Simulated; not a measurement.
# How long does BCCD(T) take for C3H8SiTe?

C3H8SiTe (SMILES C=C[Te][SiH2]C) has 13 atoms, and is taken here as neutral and with spin multiplicity 3, which need not be its ground state. A run at the BCCD(T)/def2-SVPD level (183 basis functions) took 40 s, on one NVIDIA H100 GPU and 2 threads of an AMD EPYC 7R13 (Zen 3). Every run below took under a minute.

Neighbour distances include: Si–Te 2.45 Å, C–Te 2.22 Å, Si–C 1.90 Å, C–C 1.33 Å. The geometry need not be a minimum. Single point, computed with an electronic-structure code. Settings: def2-SVPD (183 functions); unrestricted; scalar-relativistic; core potential. BCCD(T) (12 frozen orbitals) took 40 s on one NVIDIA H100 GPU and 2 threads of an AMD EPYC 7R13 (Zen 3). Result: energy −675.22003 hartree, correlation energy −0.75018 hartree.

Another geometry was used too. Neighbour distances include: Si–Te 2.50 Å, C–Te 2.11 Å, Si–C 1.87 Å, C–C 1.32 Å. Single point, run with an electronic-structure code. Settings: def2-TZVPD (285 functions); unrestricted; core potential. SVWN5 took 17 s on one NVIDIA H100 GPU and 2 threads of an AMD EPYC 7R13 (Zen 3). Result: energy −673.89434 hartree.

A busy host probably lengthened the run of SVWN5.

The BCCD(T)/def2-SVPD run was launched with `dft run in.yaml --threads 2 --pin off --events-out ev --progress --plain --max-ram 32768MiB --backend cuda --devices 0, --max-vram 18GiB`.

Each time is the wall time of a single run on a host shared with other jobs, which makes it rough. Other jobs may have used the GPU too. The program was a development build of December 2026, and later builds may differ in speed. Unless noted, its times include a search for a lower state from other starts. Results belong to these settings; their convergence is not shown here.
